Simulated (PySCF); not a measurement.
# What CAM-B3LYP and PBE0 cost for NaHCl2

NaHCl2 has 4 atoms, and is taken here as neutral and with spin multiplicity 1. An NMR calculation at the PBE0/pcSseg-3 level (232 basis functions) finished in 20 s in PySCF, on 1 thread of an AMD EPYC 9B14. Every run below took under a minute.

Neighbour distances: Na–Cl 2.55 to 2.56 Å, Cl–H 1.56 to 1.57 Å, Na–H 2.27 Å. TDDFT calculation with polarisability, run with PySCF 2.14.0 (with in-house routines). Settings: def2-TZVPD (136 functions); density fitting. CAM-B3LYP (6 singlets and 2 triplets) took 7.4 s on 1 thread of an AMD EPYC 9B14. Result: lowest singlet excitation 5.59 eV, HOMO–LUMO gap 8.09 eV.

The geometry is the same as above. NMR calculation with field gradients, computed with PySCF 2.14.0 (with in-house routines). Settings: pcSseg-3 (232 functions); density fitting. PBE0 took 20 s on 1 thread of an AMD EPYC 9B14. Result: mean H shielding 12.64 ppm, HOMO–LUMO gap 6.42 eV.

Times are wall-clock times, each measured once on a shared host, where other jobs can slow it. Results belong to these settings; their convergence is not shown here.
